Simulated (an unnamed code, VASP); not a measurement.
# The cost of calculations on ThSeO

The system is a crystal of composition ThSeO.

Cell: 6 atoms, space group P4/nmm, edges of 4.039, 4.039 and 7.103 Å, angles of 90°, 19.31 Å³ per atom. Single points with forces, stress, populations and fields on a grid, computed with the unnamed code. Settings: no spin polarisation. Hardware for each run: 4 threads of an Arm Neoverse V2.

| Method | Basis | k mesh | Gap (eV) | Pressure (GPa) | Largest force (eV/Å) | Wall time | Notes |
| --- | --- | --- | --- | --- | --- | --- | --- |
| PBE | PAW, 420 eV | 8×8×4 | 0.79 | 0.0 | 0.003 | 23 s | also bands on a path, DOS and Bader charges |
| r²SCAN | PAW, 500 eV | 8×8×4 | 1.21 | −0.7 | 0.137 | 9.8 s |  |
| HSE06 | PAW, 420 eV | 4×4×4 | 1.59 | −2.5 | 0.135 | 44 s |  |

No ratio to PBE is drawn for r²SCAN or HSE06, since the runs differ in settings.

Another cell: 6 atoms, space group P4/nmm, edges of 4.028, 4.028 and 7.065 Å, angles of 90°, 19.10 Å³ per atom. Single points, computed with VASP 6.6.1. Settings: a 4×4×2 k mesh; no spin polarisation. Each one ran with 1 MPI rank on an Intel Xeon Platinum 8559C (Emerald Rapids).

| Method | Basis | Gap (eV) | Pressure (GPa) | Largest force (eV/Å) | Notes |
| --- | --- | --- | --- | --- | --- |
| PBE | PAW (O, Se, Th), 600 eV | 0.75 | 1.4 | 0.040 | also forces, stress and fields on a grid |
| G₀W₀@LDA | PAW (O_GW, Se_GW, Th), 500 eV | 1.78 | – | – | 455 bands; screening to 140 eV; PRECFOCK = Fast |

The 1.78 eV of G₀W₀@LDA is a quasiparticle gap; its starting point has 0.64 eV.

Starting cell: 6 atoms, space group P4/nmm, edges of 4.018, 4.018 and 7.020 Å, angles of 90°, 18.88 Å³ per atom. Relaxations of cell and atoms, computed with the unnamed code. Settings: no spin polarisation. Hardware for each run: 1 thread of an Intel Xeon 6975P-C (Granite Rapids).

| Method | Basis | k mesh | Relaxed volume (Å³/atom) | Gap (eV) | Wall time | Notes |
| --- | --- | --- | --- | --- | --- | --- |
| PBEsol | PAW, 420 eV | 10×10×6 | 18.60 | 0.58 | 2.0 min |  |
| r²SCAN | PAW, 500 eV | 8×8×4 | 19.22 | 1.23 | 1.8 min | also fields on a grid |

No cost ratio is given, since the runs differ in settings.

Each step of the G₀W₀@LDA run was launched with `mpirun -np 1 vasp_std > vasp.out`.

Times are wall-clock times, each measured once on a shared host, where other jobs can slow it. The unnamed code was a development build of December 2026, and later builds may differ in speed. Gaps are read on the k mesh, which can miss the band edges. Results belong to these settings; their convergence is not shown here.
